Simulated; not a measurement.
# Timings for C2H3F3GaN: PBE, CCSD(T) and more

C2H3F3GaN has 10 atoms, and is taken here as neutral and with spin multiplicity 1. A run at the CCSD(T)/def2-SVP level (131 basis functions) finished in 29 s, on 4 threads of an Arm Neoverse V1, building on an earlier run. Every run below took under a minute.

Neighbour distances: Ga–F 1.76 Å, Ga–C 2.13 Å, C–N 1.16 to 1.42 Å, C–H 1.10 Å. Single points, run with an electronic-structure code. Settings: no search from other starts; started from an earlier run. Hardware for each run: 4 threads of an Arm Neoverse V1.

| Method | Basis | Energy (hartree) | Correlation energy (hartree) | HOMO–LUMO gap (eV) | Dipole (D) | Wall time | Notes |
| --- | --- | --- | --- | --- | --- | --- | --- |
| PBE-D4 | def2-TZVP (252 functions) | −2356.71717 | – | 5.25 | 9.82 | 3.7 s | also forces |
| r²SCAN-D4 | def2-TZVP (252 functions) | −2357.24738 | – | 5.95 | – | 6.5 s |  |
| HSE06-D4 | def2-TZVP (252 functions) | −2356.73899 | – | 7.58 | – | 6.5 s |  |
| PBE0-D4 | def2-TZVP (252 functions) | −2356.75871 | – | 8.39 | – | 7.0 s |  |
| r²SCANh-D4 | def2-TZVP (252 functions) | −2357.21185 | – | 7.12 | – | 9.0 s |  |
| B2PLYP | def2-TZVP (252 functions) | −2356.83227 | – | – | – | 13 s | 15 frozen orbitals |
| MP2 | def2-TZVP (252 functions) | −2355.29154 | −1.47350 | – | – | 8.0 s | 15 frozen orbitals |
| CCSD(T) | def2-SVP (131 functions) | −2354.26493 | −1.22924 | – | – | 29 s | 15 frozen orbitals |

No ratio to PBE-D4/def2-TZVP is drawn for the higher levels, since the runs differ in settings.

The CCSD(T)/def2-SVP run was launched with `dft run in.yaml --threads 4 --pin off --events-out ev --progress --plain --max-ram 4787MiB`.

Times are wall-clock times, each measured once on a shared host, where other jobs can slow it. The times of the program are those of a development build of December 2026. The results hold for the settings shown, and need not be converged.
